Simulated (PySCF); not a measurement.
# How long does PBE0 take for C6H5F5?

C6H5F5 (SMILES C=CC(=C)C(F)(F)C(F)(F)F) has 16 atoms, and is taken here as neutral and with spin multiplicity 1. An NMR calculation at the PBE0/pcSseg-1 level (212 basis functions) needed 26 s in PySCF, on 2 threads of an Intel Xeon Platinum 8259CL (Cascade Lake). Every run below took under five minutes.

Neighbour distances: C–F 1.33 to 1.35 Å, C–C 1.34 to 1.55 Å, C–H 1.09 to 1.10 Å. NMR calculations, computed with PySCF 2.14.0 (with in-house routines). Settings: density fitting. Hardware for each run: 2 threads of an Intel Xeon Platinum 8259CL (Cascade Lake).

| Method | Basis | Mean C shielding (ppm) | Mean H shielding (ppm) | HOMO–LUMO gap (eV) | Wall time | Notes |
| --- | --- | --- | --- | --- | --- | --- |
| PBE0 | pcSseg-1 (212 functions) | 52.6 | 25.22 | 5.84 | 26 s | also field gradients |
| ωB97X-D | pcSseg-2 (466 functions) | 47.6 | 25.29 | 9.31 | 2.2 min |  |

No ratio is drawn from the two times, since the runs differ in settings.

Times are wall-clock times, each measured once on a host shared with other jobs, which makes it rough. The results hold for the settings shown, and need not be converged.
